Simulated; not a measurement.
# Timings for NaBH2O2: r²SCAN and PBE0

NaBH2O2 has 6 atoms, and is taken here as neutral and with spin multiplicity 3, which need not be its ground state. A run at the PBE0/def2-TZVPD level (170 basis functions) finished in 49 s, on 1 thread of an Intel Xeon at 2.5 GHz (Skylake/Cascade Lake). Every run below took under a minute.

Neighbour distances include: Na–O 2.12 to 2.20 Å, Na–B 2.52 Å, B–O 1.30 to 1.47 Å, O–H 0.97 Å. Single point, run with an electronic-structure code. Settings: def2-TZVPD (170 functions); unrestricted. PBE0 took 49 s on 1 thread of an Intel Xeon at 2.5 GHz (Skylake/Cascade Lake). Result: energy −338.54245 hartree.

Another geometry was used too. Neighbour distances include: Na–O 1.92 to 2.09 Å, Na–B 2.32 Å, B–O 1.27 to 1.47 Å, O–H 0.96 Å. Single point, run with an electronic-structure code. Settings: def2-SVP (67 functions); unrestricted; no search from other starts. r²SCAN-D4 took 6.3 s on 1 thread of an Intel Xeon at 2.5 GHz (Skylake/Cascade Lake). Result: energy −338.43298 hartree.

The PBE0/def2-TZVPD run was launched with `dft run input.yaml --threads 1 --pin off --max-ram 2610MiB --events-out events.jsonl --progress --plain --runs-dir runs`.

Each time is the wall time of a single run on a host shared with other jobs, which makes it rough. The times of the program are those of a development build of December 2026. Unless noted, its times include a search for a lower state from other starts. Results belong to these settings; their convergence is not shown here.
